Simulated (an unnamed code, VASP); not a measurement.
# SrSnSiH at 2 levels of theory: results, times and hardware

The system is a crystal of composition SrSnSiH. A run at the r²SCAN level (4 atoms, 5×5×4 shifted k mesh) finished in 89 s in VASP, with 1 MPI rank on an Intel Xeon 6975P-C (Granite Rapids).

Cell: 4 atoms, space group P3m1, edges of 4.469, 4.469 and 5.063 Å, angles of 90°, 90° and 60°, 21.89 Å³ per atom. Single point with forces, stress and fields on a grid, run with VASP 6.6.1. Settings: plane waves to 520 eV with PAW (H, Si, Sn_d, Sr_sv); a 5×5×4 shifted k mesh; no spin polarisation. r²SCAN took 89 s with 1 MPI rank on an Intel Xeon 6975P-C (Granite Rapids). Result: no gap, pressure 0.1 GPa, largest force 0.886 eV/Å.

The forces show that the atoms are well away from equilibrium. The time of r²SCAN includes a first step with PBE, which took 24 s.

Another cell: 4 atoms, space group P3m1, edges of 4.423, 4.423 and 5.122 Å, angles of 90°, 90° and 120°, 21.70 Å³ per atom. Single point with forces and stress, computed with the unnamed code. Settings: plane waves to 420 eV with PAW; a 5×5×4 k mesh; no spin polarisation; PBE. Result: no gap, pressure 1.9 GPa, largest force 0.473 eV/Å.

Each step of the r²SCAN run was launched with `mpirun -np 1 vasp_std > vasp.out`.

Times are wall-clock times, each measured once on a shared host, where other jobs can slow it. Results belong to these settings; their convergence is not shown here.
